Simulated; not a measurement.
# What MP2 and CCSD(T) cost for SnH2O2F2

SnH2O2F2 has 7 atoms, and is taken here as neutral and with spin multiplicity 3, which need not be its ground state. A run at the CCSD(T)/def2-SVP level (92 basis functions) needed 58 s, on 2 threads of an Arm Neoverse V1. Every run below took under a minute.

Neighbour distances: Sn–F 1.93 to 1.99 Å, Sn–O 2.01 Å, O–H 0.97 to 1.00 Å. No bond of normal length joins SnHOF2 and HO, which come within 1.77 Å. Single points, computed with an electronic-structure code. Settings: unrestricted; core potential. Hardware for each run: 2 threads of an Arm Neoverse V1.
- MP2 (def2-TZVPP, 202 functions; 8 frozen orbitals): 26 s; energy −564.53663 hartree, correlation energy −1.25321 hartree
- CCSD(T) (def2-SVP, 92 functions; 8 frozen orbitals): 58 s; energy −563.67000 hartree, correlation energy −0.85381 hartree

No ratio is drawn from the two times, since the runs differ in settings.

The CCSD(T)/def2-SVP run was launched with `dft run input.yaml --threads 2 --pin off --max-ram 5220MiB --events-out events.jsonl --progress --plain --runs-dir runs`.

Times are wall-clock times, each measured once on a host shared with other jobs, which makes it rough. The times of the program are those of a development build of December 2026. Unless noted, its times include a search for a lower state from other starts. Results belong to these settings; their convergence is not shown here.
